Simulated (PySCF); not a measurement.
# How long does CCSD(T) take for CH4N?

CH4N has 6 atoms, and is taken here as neutral and with spin multiplicity 2. A run at the CCSD(T)/ma-def2-TZVP level (94 basis functions) took 2.5 min in PySCF, on 1 thread of an Arm Neoverse V1.

Neighbour distances: C–N 1.14 Å, N–H 1.02 Å, C–H 1.10 Å, H–H 0.76 Å. No bond of normal length joins CH2N and H2, which come within 2.76 Å. Single points, computed with PySCF 2.14.0 (with in-house routines). Settings: ma-def2-TZVP (94 functions); unrestricted.
- BP86-D3(BJ) (density fitting): 1.7 s on 1 thread of an Intel Xeon 6975P-C (Granite Rapids); energy −95.12101 hartree, dipole 1.21 D
- HF (density fitting): 1.3 s on 1 thread of an Arm Neoverse V1; energy −94.44301 hartree, dipole 7.76 D
- PBE0-D3(BJ) (density fitting): 1.2 s on 1 thread of an Intel Xeon 6975P-C (Granite Rapids); energy −94.99487 hartree, dipole 0.99 D
- MP2 (2 frozen orbitals): 3.8 s on 1 thread of an Arm Neoverse V1; energy −94.81877 hartree, correlation energy −0.37571 hartree
- CCSD(T) (2 frozen orbitals): 2.5 min on 1 thread of an Arm Neoverse V1; energy −94.85291 hartree, correlation energy −0.40986 hartree

No ratio to BP86-D3(BJ) is drawn for PBE0-D3(BJ), MP2 or CCSD(T), because of different hardware or settings or a very short run. MP2 gives 92 % of the correlation energy of CCSD(T). The T1 diagnostic reaches 0.067, so coupled cluster is less dependable here than usual.

Each time is the wall time of a single run on a shared host, where other jobs can slow it. Results belong to these settings; their convergence is not shown here.
